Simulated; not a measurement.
TiSiH4OCl4: results and run times by method

TiSiH4OCl4 has 11 atoms, and is taken here as neutral and with spin multiplicity 1. A run at the CCSD(T)/def2-TZVPP level took 21 s, on one NVIDIA H100 GPU and 2 threads of an AMD EPYC 7R13 (Zen 3). Every run below took under a minute.

Neighbour distances include: Ti–Cl 2.16 to 2.67 Å, Ti–Si 3.37 Å, Ti–O 1.90 Å, Si–O 1.71 Å. The geometry comes from a search for a transition state. Single points, computed with an electronic-structure code. Settings: def2-TZVPP.

Method     Energy (hartree)  Dipole (D)  Wall time  Hardware                                                Notes
LDA        −3048.12179       2.76        2.6 s      8 threads, Intel Xeon Platinum 8488C (Sapphire Rapids)  also forces
PBE-D4     −3056.61243       2.71        3.4 s      8 threads, Intel Xeon Platinum 8488C (Sapphire Rapids)  also forces
B97M-V     −3057.01014       2.64        9.3 s      8 threads, Intel Xeon Platinum 8488C (Sapphire Rapids)  also forces
r²SCAN-D4  −3057.59816       2.79        5.3 s      8 threads, Intel Xeon Platinum 8488C (Sapphire Rapids)  also forces
B3LYP-D4   −3057.90994       2.79        8.2 s      8 threads, Intel Xeon Platinum 8488C (Sapphire Rapids)  also forces
PBE0-D4    −3056.78275       2.83        7.8 s      8 threads, Intel Xeon Platinum 8488C (Sapphire Rapids)  also forces
ωB97M-V    −3057.57697       2.80        14 s       8 threads, Intel Xeon Platinum 8488C (Sapphire Rapids)  also forces
B2PLYP     −3056.93972       –           8.3 s      8 threads, Intel Xeon Platinum 8488C (Sapphire Rapids)
MP2        −3054.48614       –           6.2 s      8 threads, Intel Xeon Platinum 8488C (Sapphire Rapids)
CCSD(T)    −3054.63291       –           21 s       1 × NVIDIA H100 + 2 threads, AMD EPYC 7R13 (Zen 3)

With matching settings and hardware, r²SCAN-D4 took about 1.6 times as long as PBE-D4, and ωB97M-V about 4.2 times. No ratio to PBE-D4 is drawn for B2PLYP, MP2 or CCSD(T), since the runs differ in hardware or settings.

The MP2 run was launched with:
    dft run input.yaml --threads 8 --pin off --max-ram 18432MiB --backend cpu --events-out ev --progress --plain --runs-dir out

Times are wall-clock times, each measured once on a shared host, where other jobs can slow it. Other jobs may have used the GPU too. The times of the program are those of a development build of December 2026. Unless noted, its times include a search for a lower state from other starts. Results belong to these settings; their convergence is not shown here.
